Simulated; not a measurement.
The cost of calculations on C3H7NSi

C3H7NSi (SMILES CC[SiH2]C#N) has 12 atoms, and is taken here as neutral and with spin multiplicity 1. A run at the CCSD(T)/def2-TZVPP level (264 basis functions) finished in 1.9 min, on 4 threads of an Arm Neoverse V2. Every run below took under five minutes.

Neighbour distances include: Si–C 1.86 to 1.87 Å, C–N 1.15 Å, C–C 1.53 Å, Si–H 1.48 Å. Single points, computed with an electronic-structure code. Each run used 4 threads of an Arm Neoverse V2.

Method     Basis                       Energy (hartree)  Correlation energy (hartree)  HOMO–LUMO gap (eV)  Dipole (D)  Wall time  Notes
PBE-D4     def2-TZVPP (264 functions)  −462.47488        –                             6.33                3.95        2.0 s      also forces
r²SCAN-D4  def2-TZVPP (264 functions)  −462.71858        –                             6.84                4.01        3.7 s      also forces
PBE0-D4    def2-TZVPP (264 functions)  −462.51990        –                             8.57                –           2.1 s
ωB97M-V    def2-TZVPP (264 functions)  −462.75016        –                             12.68               3.99        9.0 s      also forces
ωB97X-V    def2-TZVPP (264 functions)  −462.75354        –                             13.08               –           6.0 s
B2PLYP     def2-TZVPP (264 functions)  −462.58164        –                             –                   –           4.6 s      9 frozen orbitals
MP2        def2-QZVPP (508 functions)  −462.03062        −0.86423                      –                   –           18 s       9 frozen orbitals
CCSD(T)    def2-TZVPP (264 functions)  −462.04109        −0.89114                      –                   –           1.9 min    9 frozen orbitals

With matching settings and hardware, r²SCAN-D4/def2-TZVPP took about 1.8 times as long as PBE-D4/def2-TZVPP, and ωB97M-V/def2-TZVPP about 4.4 times. No ratio to PBE-D4/def2-TZVPP is drawn for the other higher levels, since the runs differ in settings.

The CCSD(T)/def2-TZVPP run was launched with:
    dft run in.yaml --threads 4 --pin off --events-out ev --progress --plain --max-ram 10444MiB

Each time is the wall time of a single run on a shared host, where other jobs can slow it. The times of the program are those of a development build of December 2026. Unless noted, its times include a search for a lower state from other starts. Results belong to these settings; their convergence is not shown here.
